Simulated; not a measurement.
# C2H6BF3O: results and run times by method

C2H6BF3O has 13 atoms, and is taken here with a charge of +1 and with spin multiplicity 2. A run at the CCSD(T)/def2-SVP level (128 basis functions) needed 87 s, on 4 threads of an AMD EPYC 7B13 (Zen 3), building on an earlier run. Every run below took under five minutes.

Neighbour distances: B–F 1.36 to 1.37 Å, C–O 1.44 Å, B–O 1.74 Å, C–H 1.10 to 1.11 Å. Single points, run with an electronic-structure code. Settings: unrestricted; no search from other starts. Each one ran with 4 threads of an AMD EPYC 7B13 (Zen 3).
- PBE-D4 (def2-TZVP, 253 functions; started from an earlier run): 5.5 s; energy −478.88813 hartree
- PBE0-D4 (def2-TZVP, 253 functions): 8.0 s; energy −478.88630 hartree
- r²SCANh-D4 (def2-TZVP, 253 functions; started from an earlier run): 20 s; energy −479.14003 hartree
- CCSD(T) (def2-SVP, 128 functions; 7 frozen orbitals; started from an earlier run): 87 s; energy −477.65010 hartree, correlation energy −1.16269 hartree

No ratio to PBE-D4/def2-TZVP is drawn for PBE0-D4/def2-TZVP, r²SCANh-D4/def2-TZVP or CCSD(T)/def2-SVP, because of different settings or a start from an earlier run.

The CCSD(T)/def2-SVP run was launched with `dft run in.yaml --threads 4 --pin off --events-out ev --progress --plain --max-ram 4787MiB`.

Times are wall-clock times, each measured once on a shared host, where other jobs can slow it. The program was a development build of December 2026, and later builds may differ in speed. The results hold for the settings shown, and need not be converged.
